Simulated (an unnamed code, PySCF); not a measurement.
# The cost of calculations on C7H10

C7H10 (SMILES CC1=CCC=C1C) has 17 atoms, and is taken here as neutral and with spin multiplicity 1. A run at the CCSD(T)/def2-SVP level (148 basis functions) needed 67 s in the unnamed code, on 2 threads of an Arm Neoverse V2.

Neighbour distances: C–C 1.35 to 1.50 Å, C–H 1.09 to 1.11 Å. Single points, run with the unnamed code. Each run used 2 threads of an Arm Neoverse V2.

| Method | Basis | Energy (hartree) | Correlation energy (hartree) | Wall time | Notes |
| --- | --- | --- | --- | --- | --- |
| MP2 | def2-TZVPP (357 functions) | −272.12353 | −1.15555 | 20 s | 7 frozen orbitals |
| CCSD(T) | def2-SVP (148 functions) | −271.73490 | −1.05888 | 67 s | 7 frozen orbitals |

No cost ratio is given, since the runs differ in settings.

Another geometry was used too. Neighbour distances: C–C 1.35 to 1.55 Å, C–H 1.04 to 1.18 Å. TDDFT calculation with polarisability, run with PySCF 2.14.0 (with in-house routines). Settings: def2-SVPD (220 functions); density fitting; CAM-B3LYP (5 singlets and 2 triplets). Result: lowest singlet excitation 4.89 eV, HOMO–LUMO gap 7.91 eV.

Another geometry was used too. Neighbour distances: C–C 1.34 to 1.49 Å, C–H 1.07 to 1.09 Å. Single point, computed with the unnamed code. Settings: def2-SVP (148 functions); no search from other starts. r²SCAN-D4 took 3.9 s on 2 threads of an Arm Neoverse V2. Result: energy −272.37182 hartree, HOMO–LUMO gap 4.24 eV.

The CCSD(T)/def2-SVP run was launched with `dft run input.yaml --threads 2 --pin off --max-ram 5220MiB --events-out events.jsonl --progress --plain --runs-dir runs`.

Each time is the wall time of a single run on a shared host, where other jobs can slow it. The times of the unnamed code are those of a development build of December 2026. Unless noted, its times include a search for a lower state from other starts. The results hold for the settings shown, and need not be converged.
